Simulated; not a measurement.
# TiO2: results and run times by method

The system is a periodic cell of composition TiO2. A run at the HSE06 level (72 atoms, 1×1×1 shifted k mesh) took 7.8 min, on 7 threads of an Arm Neoverse V2. Every run below took under ten minutes.

Cell: 72 atoms, space group P1, edges of 9.302, 9.302 and 8.931 Å, angles of 90°, 10.73 Å³ per atom. Single points with forces, populations and analysis of states, run with an electronic-structure code. Settings: a 1×1×1 shifted k mesh; no spin polarisation; symmetry off. Each one ran with 7 threads of an Arm Neoverse V2.

| Method | Basis | Gap (eV) | Largest force (eV/Å) | Wall time | Notes |
| --- | --- | --- | --- | --- | --- |
| PBEsol | PAW, 420 eV | 1.83 | 5.500 | 32 s | also stress |
| r²SCAN | PAW, 500 eV | 2.15 | 5.858 | 48 s |  |
| HSE06 | PAW, 420 eV | 3.28 | 5.845 | 7.8 min |  |

No ratio to PBEsol is drawn for r²SCAN or HSE06, since the runs differ in settings. From PBEsol to HSE06 the gap goes from 1.83 to 3.28 eV. The forces show that the atoms are well away from equilibrium.

Times are wall-clock times, each measured once on a host shared with other jobs, which makes it rough. The times of the program are those of a development build of December 2026. Gaps are read on the k mesh, which can miss the band edges. The 1×1×1 mesh is coarse, and a denser one would cost more. The results hold for the settings shown, and need not be converged.
